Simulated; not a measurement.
The cost of calculations on CuOF

CuOF has 3 atoms, and is taken here with a charge of +1 and with spin multiplicity 2. A run at the CCSD(T)/def2-SVP level (59 basis functions) needed 96 s, on 1 thread of an AMD EPYC 7R13 (Zen 3). Every run below took under five minutes.

Neighbour distances: Cu–F 1.72 Å, Cu–O 1.68 Å. Single points, run with an electronic-structure code. Settings: def2-SVP (59 functions); unrestricted. Hardware for each run: 1 thread of an AMD EPYC 7R13 (Zen 3).

Method   Energy (hartree)  Correlation energy (hartree)  Wall time  Notes
PBE      −1814.29374       –                             27 s
B97M-V   −1814.29949       –                             86 s
r²SCAN   −1814.62207       –                             47 s
HF       −1812.46116       –                             6.5 s
B3LYP    −1814.73575       –                             41 s
PBE0     −1814.27386       –                             29 s
ωB97M-V  −1814.54932       –                             2.6 min
B2PLYP   −1814.21107       –                             19 s       11 frozen orbitals
RPA@PBE  −1813.23695       −1.00298                      42 s       11 frozen orbitals
CCSD(T)  −1813.01438       −0.55322                      96 s       11 frozen orbitals

No ratio to PBE is drawn for the higher levels, because of searches for a lower state. ⟨S²⟩ of the unrestricted determinant reaches 1.76, against 0.75 for a pure spin state. The T1 diagnostic reaches 0.057, so coupled cluster is less dependable here than usual.

The CCSD(T) run was launched with:
    dft run in.yaml --threads 1 --pin off --events-out ev --progress --plain --max-ram 3968MiB --backend cpu

Times are wall-clock times, each measured once on a shared host, where other jobs can slow it. The program was a development build of December 2026, and later builds may differ in speed. Unless noted, its times include a search for a lower state from other starts. The results hold for the settings shown, and need not be converged.
